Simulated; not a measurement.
The cost of calculations on ZrHO

ZrHO has 3 atoms, and is taken here with a charge of +1 and with spin multiplicity 5, which need not be its ground state. A run at the CCSDT(Q)/def2-SVP level (50 basis functions) took 3.8 min, on 1 thread of an Arm Neoverse V1.

Neighbour distances: Zr–O 2.62 Å, O–H 0.98 Å. Single points, computed with an electronic-structure code. Settings: unrestricted; core potential.

Method    Basis                       Energy (hartree)  Correlation energy (hartree)  Wall time  Hardware                                            Notes
BLYP      def2-SVP (50 functions)     −122.31164        –                             31 s       1 thread, Arm Neoverse V1
PBE       def2-SVP (50 functions)     −122.27741        –                             42 s       1 thread, Arm Neoverse V1
r²SCAN    def2-SVP (50 functions)     −122.34503        –                             2.5 min    1 thread, Arm Neoverse V1
HF        def2-SVP (50 functions)     −121.59221        –                             5.5 s      1 thread, Arm Neoverse V1
B3LYP     def2-SVP (50 functions)     −122.37146        –                             39 s       1 thread, Arm Neoverse V1
PBE0      def2-SVP (50 functions)     −122.26772        –                             26 s       1 thread, Arm Neoverse V1
ωB97M-V   def2-SVP (50 functions)     −122.24720        –                             3.2 min    1 thread, Arm Neoverse V1
B2PLYP    def2-SVP (50 functions)     −122.13690        –                             48 s       1 thread, Arm Neoverse V1                           5 frozen orbitals
RPA@PBE   def2-SVP (50 functions)     −121.89497        −0.32165                      45 s       1 thread, Arm Neoverse V1                           5 frozen orbitals
CCSD(T)   def2-SVP (50 functions)     −121.77648        −0.18427                      2.0 min    1 thread, Arm Neoverse V1                           5 frozen orbitals
CCSD(T)   def2-TZVPP (101 functions)  −121.94066        −0.24039                      39 s       1 × NVIDIA H100 + 2 threads, AMD EPYC 7R13 (Zen 3)  5 frozen orbitals
CCSDT(Q)  def2-SVP (50 functions)     −121.77720        −0.18499                      3.8 min    1 thread, Arm Neoverse V1                           5 frozen orbitals

No ratio to PBE/def2-SVP is drawn for the higher levels, because of different hardware or settings or searches for a lower state. CCSDT(Q)/def2-SVP lies 0.72 millihartree below CCSD(T)/def2-SVP.

Another geometry was used too. Neighbour distances: Zr–O 2.33 Å, O–H 0.97 Å. The geometry need not be a minimum. Single points, run with an electronic-structure code. Settings: def2-SVP (50 functions); core potential. Each run used 1 thread of an AMD EPYC 9R45 (Zen 5).

Method  Energy (hartree)  Correlation energy (hartree)  Wall time  Notes
PBE     −122.28438        –                             26 s       unrestricted
MP2     −121.88746        −0.29706                      5.5 s      no frozen orbitals; restricted open-shell

No cost ratio is given, since the runs differ in settings.

The CCSDT(Q)/def2-SVP run was launched with:
    dft run in.yaml --threads 1 --pin off --events-out ev --progress --plain --max-ram 2393MiB

Each time is the wall time of a single run on a shared host, where other jobs can slow it. Other jobs may have used the GPU too. The times of the program are those of a development build of December 2026. Unless noted, its times include a search for a lower state from other starts. The results hold for the settings shown, and need not be converged.
